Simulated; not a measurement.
# VH2SCl5 at 2 levels of theory: results, times and hardware

VH2SCl5 has 9 atoms, and is taken here with a charge of −1 and with spin multiplicity 2. A run at the r²SCAN-D4/def2-TZVPD level (342 basis functions) finished in 67 s, on 4 threads of an Intel Xeon Platinum 8375C (Ice Lake), building on an earlier run. Every run below took under five minutes.

Neighbour distances: V–Cl 2.33 to 2.59 Å, V–S 2.78 Å, S–H 1.37 to 1.42 Å. Single points, run with an electronic-structure code. Settings: def2-TZVPD (342 functions); unrestricted; no search from other starts. Each run used 4 threads of an Intel Xeon Platinum 8375C (Ice Lake).

| Method | Energy (hartree) | Wall time | Notes |
| --- | --- | --- | --- |
| PBE-D4 | −3643.52206 | 38 s |  |
| r²SCAN-D4 | −3644.63479 | 67 s | started from an earlier run |

No cost ratio is given, since the runs differ in settings.

The r²SCAN-D4 run was launched with `dft run in.yaml --threads 4 --pin off --events-out ev --progress --plain --max-ram 8704MiB`.

Times are wall-clock times, each measured once on a shared host, where other jobs can slow it. The times of the program are those of a development build of December 2026. The results hold for the settings shown, and need not be converged.
